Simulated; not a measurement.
How long does r²SCAN take for C3H8MgO?

C3H8MgO has 13 atoms, and is taken here as neutral and with spin multiplicity 1. A run at the r²SCAN-D4/def2-SVP level (114 basis functions) took 6.3 s, on 2 threads of an Intel Xeon at 2.5 GHz (Skylake/Cascade Lake). Every run below took under ten seconds.

Neighbour distances include: Mg–O 1.72 Å, Mg–C 2.70 Å, C–O 1.32 Å, C–C 1.33 Å. Single points, run with an electronic-structure code. Each one ran with 2 threads of an Intel Xeon at 2.5 GHz (Skylake/Cascade Lake).

Method     Basis                     Energy (hartree)  Wall time  Notes
r²SCAN-D4  def2-SVP (114 functions)  −394.06097        6.3 s      no search from other starts
HF         STO-3G (37 functions)     −387.78066        1.3 s

No ratio is drawn from the two times, since the runs differ in settings.

The r²SCAN-D4/def2-SVP run was launched with:
    dft run input.yaml --threads 2 --pin off --max-ram 4350MiB --events-out events.jsonl --progress --plain --runs-dir runs

Each time is the wall time of a single run on a host shared with other jobs, which makes it rough. The program was a development build of December 2026, and later builds may differ in speed. Unless noted, its times include a search for a lower state from other starts. Results belong to these settings; their convergence is not shown here.
